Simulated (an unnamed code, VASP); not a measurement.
# Cd2SnS4: results and run times by method

The system is a crystal of composition Cd2SnS4. A relaxation of cell and atoms at the r²SCAN+rVV10 level (7 atoms, 4×4×8 k mesh) finished in 1.8 h in VASP, with 1 MPI rank on an AMD EPYC (Zen 5).

Starting cell: 7 atoms, space group P4/mmm, edges of 6.951, 6.951 and 3.040 Å, angles of 90°, 20.98 Å³ per atom. Relaxation of cell and atoms, run with VASP 6.6.1. Settings: plane waves to 600 eV with PAW (Cd, S, Sn_d); a 4×4×8 k mesh; no spin polarisation. r²SCAN+rVV10 took 1.8 h with 1 MPI rank on an AMD EPYC (Zen 5). Result: relaxed volume 22.67 Å³/atom, no gap.

The time of r²SCAN+rVV10 includes a first step with PBE, which took 97 s.

Starting cell: 7 atoms, space group P1, edges of 6.943, 6.910 and 3.036 Å, angles of 89.6°, 90.4° and 89.5°, 20.80 Å³ per atom. Relaxation of cell and atoms, computed with the unnamed code. Further output: fields on a grid. Settings: plane waves to 420 eV with PAW; a 4×4×6 k mesh; no spin polarisation; PBEsol. Result: relaxed volume 22.06 Å³/atom, gap 0.21 eV.

Each step of the r²SCAN+rVV10 run was launched with `mpirun -np 1 vasp_std > vasp.out`.

Each time is the wall time of a single run on a host shared with other jobs, which makes it rough. Gaps are read on the k mesh, which can miss the band edges. Results belong to these settings; their convergence is not shown here.
